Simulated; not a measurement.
# The cost of calculations on C2H8Be2O2

C2H8Be2O2 has 14 atoms, and is taken here as neutral and with spin multiplicity 1. A run at the CCSD(T)/def2-SVP level (114 basis functions) took 9.5 s, on 4 threads of an Arm Neoverse V2, building on an earlier run. Every run below took under ten seconds.

Neighbour distances include: Be–O 1.61 Å, Be–C 1.70 Å, Be–Be 2.31 Å, O–H 0.96 Å. Single points, run with an electronic-structure code. Settings: no search from other starts. Each run used 4 threads of an Arm Neoverse V2.

| Method | Basis | Energy (hartree) | Correlation energy (hartree) | HOMO–LUMO gap (eV) | Dipole (D) | Wall time | Notes |
| --- | --- | --- | --- | --- | --- | --- | --- |
| LDA | def2-TZVP (210 functions) | −258.99489 | – | 5.36 | – | 0.90 s | started from an earlier run |
| PBE-D4 | def2-TZVP (210 functions) | −260.92748 | – | 5.28 | 0.01 | 1.8 s | started from an earlier run; also forces |
| r²SCAN-D4 | def2-TZVP (210 functions) | −261.12722 | – | 6.20 | – | 2.6 s | started from an earlier run |
| HF | STO-3G (38 functions) | −256.30881 | – | 17.82 | – | 0.10 s |  |
| PBE0-D4 | def2-TZVP (210 functions) | −260.95834 | – | 7.31 | – | 2.0 s | started from an earlier run |
| ωB97M-V | def2-TZVP (210 functions) | −261.15784 | – | 10.43 | – | 6.5 s | started from an earlier run |
| ωB97X-V | def2-TZVP (210 functions) | −261.18883 | – | 11.17 | – | 6.0 s | started from an earlier run |
| MP2 | def2-TZVP (210 functions) | −260.67682 | −0.97993 | – | – | 1.8 s | 4 frozen orbitals; started from an earlier run |
| CCSD(T) | def2-SVP (114 functions) | −260.20061 | −0.81050 | – | – | 9.5 s | 4 frozen orbitals; started from an earlier run |

No ratio to PBE-D4/def2-TZVP is drawn for the higher levels, since the runs differ in settings.

The CCSD(T)/def2-SVP run was launched with `dft run in.yaml --threads 4 --pin off --events-out ev --progress --plain --max-ram 4787MiB`.

Each time is the wall time of a single run on a shared host, where other jobs can slow it. The program was a development build of December 2026, and later builds may differ in speed. The results hold for the settings shown, and need not be converged.
